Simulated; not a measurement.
# Timings for Mo2CrSi6: PBE and r²SCAN

The system is a crystal of composition Mo2CrSi6. A run at the r²SCAN level (9 atoms, 10×10×10 k mesh) needed 2.4 min, on 4 threads of an Intel Xeon at 2.7 GHz.

Cell: 9 atoms, space group Fmmm, edges of 7.777, 7.101 and 4.492 Å, angles of 80.9°, 64.4° and 34.8°, 13.09 Å³ per atom. Single points with forces, stress, bands on a path, DOS, Bader charges, populations and fields on a grid, run with an electronic-structure code. Settings: a 10×10×10 k mesh; no spin polarisation. Hardware for each run: 4 threads of an Intel Xeon at 2.7 GHz.

| Method | Basis | Gap (eV) | Pressure (GPa) | Largest force (eV/Å) | Wall time |
| --- | --- | --- | --- | --- | --- |
| PBE | PAW, 420 eV | none | 0.0 | 0.004 | 96 s |
| r²SCAN | PAW, 500 eV | none | −4.0 | 0.109 | 2.4 min |

No ratio is drawn from the two times, since the runs differ in settings.

The r²SCAN run was launched with `dft run input.yaml --threads 4 --pin off --max-ram 8192MiB --backend cpu --events-out ev --progress --plain --runs-dir out`.

Each time is the wall time of a single run on a shared host, where other jobs can slow it. The times of the program are those of a development build of December 2026. The results hold for the settings shown, and need not be converged.
